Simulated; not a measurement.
The cost of calculations on SiPH3SClF

SiPH3SClF (SMILES F[Si](P)(S)Cl) has 8 atoms, and is taken here as neutral and with spin multiplicity 1. A geometry optimisation at the BHLYP-D4/def2-SVP level (101 basis functions) finished in 47 s, on 1 thread of an Arm Neoverse V2. Every run below took under five minutes.

Neighbour distances at the start include: Si–Cl 2.08 Å, Si–S 2.14 Å, Si–P 2.26 Å, Si–F 1.64 Å. Geometry optimisations, run with an electronic-structure code. Settings: def2-SVP (101 functions).

Method    Energy (hartree)  Dipole (D)  Wall time  Hardware
HF        −1587.48723       1.24        73 s       1 thread, Arm Neoverse N1
BHLYP-D4  −1590.45691       1.22        47 s       1 thread, Arm Neoverse V2

No cost ratio is given, since the runs differ in hardware.

Neighbour distances at the start include: Si–Cl 2.04 Å, Si–S 2.12 Å, Si–P 2.22 Å, Si–F 1.61 Å. Geometry optimisation, computed with an electronic-structure code. Settings: 6-31G* (97 functions). r²SCAN-D4 took 47 s on 2 threads of an Arm Neoverse V1. Result: energy −1590.81212 hartree, dipole 1.14 D.

The BHLYP-D4/def2-SVP run was launched with:
    dft run input.yaml --threads 1 --pin off --max-ram 2560MiB --backend cpu --events-out ev --progress --plain --runs-dir out

Times are wall-clock times, each measured once on a host shared with other jobs, which makes it rough. The times of the program are those of a development build of December 2026. Unless noted, its times include a search for a lower state from other starts. The results hold for the settings shown, and need not be converged.
